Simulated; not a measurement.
# Timings for C4H4N2S: HF and r²SCAN

C4H4N2S (SMILES C=Cc1csnn1) has 11 atoms, and is taken here as neutral and with spin multiplicity 1. A run at the r²SCAN-D4/def2-SVP level (122 basis functions) finished in 2.1 s, on 2 threads of an Intel Xeon at 2.7 GHz.

Neighbour distances include: N–S 1.67 Å, C–S 1.70 Å, N–N 1.25 Å, C–N 1.35 Å. Single points, run with an electronic-structure code. Each run used 2 threads of an Intel Xeon at 2.7 GHz.
- r²SCAN-D4 (def2-SVP, 122 functions; no search from other starts): 2.1 s; energy −661.96620 hartree
- HF (STO-3G, 43 functions): 0.43 s; energy −652.51239 hartree

No ratio is drawn from the two times, since the runs differ in settings.

The r²SCAN-D4/def2-SVP run was launched with `dft run input.yaml --threads 2 --pin off --max-ram 4350MiB --events-out events.jsonl --progress --plain --runs-dir runs`.

Each time is the wall time of a single run on a shared host, where other jobs can slow it. The times of the program are those of a development build of December 2026. Unless noted, its times include a search for a lower state from other starts. The results hold for the settings shown, and need not be converged.
